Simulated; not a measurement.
# GeS2 at 6 levels of theory: results, times and hardware

GeS2 has 3 atoms, and is taken here with a charge of +1 and with spin multiplicity 2. A run at the CCSD(T)/def2-TZVPP level (132 basis functions) finished in 9.0 s, on 4 threads of an Arm Neoverse V1, building on an earlier run. Every run below took under a minute.

Neighbour distances: Ge–S 2.02 Å. Single points, computed with an electronic-structure code. Settings: unrestricted; no search from other starts; started from an earlier run. Each run used 4 threads of an Arm Neoverse V1.

| Method | Basis | Energy (hartree) | Correlation energy (hartree) | Wall time | Notes |
| --- | --- | --- | --- | --- | --- |
| PBE-D4 | def2-TZVP (122 functions) | −2872.45812 | – | 5.5 s | also forces |
| r²SCAN-D4 | def2-TZVP (122 functions) | −2873.03451 | – | 8.5 s |  |
| BHLYP-D4 | def2-TZVP (122 functions) | −2873.07066 | – | 10 s |  |
| PBE0-D4 | def2-TZVP (122 functions) | −2872.55640 | – | 5.0 s |  |
| ωB97X-V | def2-TZVP (122 functions) | −2872.76043 | – | 28 s |  |
| CCSD(T) | def2-TZVPP (132 functions) | −2870.74815 | −0.58480 | 9.0 s | 19 frozen orbitals |

No ratio to PBE-D4/def2-TZVP is drawn for the higher levels, since the runs differ in settings. ⟨S²⟩ of the unrestricted determinant reaches 1.10, against 0.75 for a pure spin state.

The CCSD(T)/def2-TZVPP run was launched with `dft run in.yaml --threads 4 --pin off --events-out ev --progress --plain --max-ram 3916MiB`.

Times are wall-clock times, each measured once on a host shared with other jobs, which makes it rough. The program was a development build of December 2026, and later builds may differ in speed. Results belong to these settings; their convergence is not shown here.
